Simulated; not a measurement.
# Timings for C3H4N: HF and r²SCAN

C3H4N (SMILES [N-]=C1CC1) has 8 atoms, and is taken here with a charge of −1 and with spin multiplicity 1. A run at the r²SCAN-D4/def2-SVPD level (112 basis functions) took 1.4 s, on 2 threads of an Intel Xeon Platinum 8259CL (Cascade Lake).

Neighbour distances: C–N 1.20 Å, C–C 1.52 to 1.54 Å, C–H 1.09 Å. Single points, run with an electronic-structure code. Hardware for each run: 2 threads of an Intel Xeon Platinum 8259CL (Cascade Lake).

| Method | Basis | Energy (hartree) | Wall time | Notes |
| --- | --- | --- | --- | --- |
| r²SCAN-D4 | def2-SVPD (112 functions) | −171.15447 | 1.4 s | no search from other starts |
| HF | STO-3G (24 functions) | −167.99990 | 0.12 s |  |

No ratio is drawn from the two times, since the runs differ in settings.

The r²SCAN-D4/def2-SVPD run was launched with `dft run input.yaml --threads 2 --pin off --max-ram 4350MiB --events-out events.jsonl --progress --plain --runs-dir runs`.

Each time is the wall time of a single run on a shared host, where other jobs can slow it. The program was a development build of December 2026, and later builds may differ in speed. Unless noted, its times include a search for a lower state from other starts. The results hold for the settings shown, and need not be converged.
